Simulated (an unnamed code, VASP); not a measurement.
Ca3CdF8 at 5 levels of theory: results, times and hardware

The system is a crystal of composition Ca3CdF8. A run at the HSE06 level (12 atoms, 2×2×4 k mesh) took 39 s in the unnamed code, on one NVIDIA H100 GPU and 2 threads of an AMD EPYC 7R13 (Zen 3).

Cell: 12 atoms, space group Cmmm, edges of 6.648, 6.648 and 3.835 Å, angles of 90°, 90° and 109.4°, 13.32 Å³ per atom. Single points with forces, stress and bands on a path, computed with the unnamed code. Settings: no spin polarisation. Each one ran with one NVIDIA H100 GPU and 2 threads of an AMD EPYC 7R13 (Zen 3).

Method  Basis        k mesh  Gap (eV)  Pressure (GPa)  Largest force (eV/Å)  Wall time  Notes
PBE     PAW, 420 eV  4×4×6   5.33      3.9             0.087                 25 s
r²SCAN  PAW, 500 eV  4×4×6   6.02      0.0             0.000                 18 s
HSE06   PAW, 420 eV  2×2×4   7.44      1.5             0.012                 39 s       also fields on a grid
PBE0    PAW, 420 eV  2×2×4   8.21      1.3             0.010                 36 s

No ratio to PBE is drawn for r²SCAN, HSE06 or PBE0, since the runs differ in settings.

Starting cell: 12 atoms, space group Cmmm, edges of 6.743, 6.743 and 3.890 Å, angles of 90°, 90° and 109.4°, 13.90 Å³ per atom. Relaxations of cell and atoms, run with VASP 6.6.1. Settings: a 4×4×6 k mesh; no spin polarisation.

Method  Basis                       Relaxed volume (Å³/atom)  Gap (eV)  Hardware
PBEsol  PAW (Ca_sv, Cd, F), 600 eV  13.25                     5.16      1 MPI rank, Intel Xeon
r²SCAN  PAW (Ca_sv, Cd, F), 660 eV  13.39                     5.96      1 MPI rank, Intel Xeon (Emerald Rapids)

r²SCAN includes a first relaxation with PBE.

Each step of the r²SCAN (VASP) run was launched with:
    mpirun -np 1 vasp_std > vasp.out

Times are wall-clock times, each measured once on a host shared with other jobs, which makes it rough. Other jobs may have used the GPU too. The unnamed code was a development build of December 2026, and later builds may differ in speed. Gaps are read on the k mesh, which can miss the band edges. Results belong to these settings; their convergence is not shown here.
